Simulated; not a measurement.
# Timings for C2H8GeO2Si: MP2 and CCSD(T)

C2H8GeO2Si (SMILES [CH3][GeH]1[CH2]O[SiH2][O]1) has 14 atoms, and is taken here as neutral and with spin multiplicity 1. A run at the CCSD(T)/def2-SVP level (146 basis functions) needed 53 s, on 2 threads of an Intel Xeon at 2.7 GHz. Every run below took under a minute.

Neighbour distances include: Ge–O 1.82 Å, Ge–C 1.96 to 2.01 Å, Si–O 1.66 to 1.68 Å, C–O 1.42 Å. Single points, computed with an electronic-structure code. Hardware for each run: 2 threads of an Intel Xeon at 2.7 GHz.

| Method | Basis | Energy (hartree) | Correlation energy (hartree) | Wall time | Notes |
| --- | --- | --- | --- | --- | --- |
| MP2 | def2-TZVPP (326 functions) | −2595.82961 | −1.18983 | 19 s | 18 frozen orbitals |
| CCSD(T) | def2-SVP (146 functions) | −2595.02842 | −1.04435 | 53 s | 18 frozen orbitals |

No ratio is drawn from the two times, since the runs differ in settings.

The CCSD(T)/def2-SVP run was launched with `dft run input.yaml --threads 2 --pin off --max-ram 5220MiB --events-out events.jsonl --progress --plain --runs-dir runs`.

Each time is the wall time of a single run on a shared host, where other jobs can slow it. The times of the program are those of a development build of December 2026. Unless noted, its times include a search for a lower state from other starts. The results hold for the settings shown, and need not be converged.
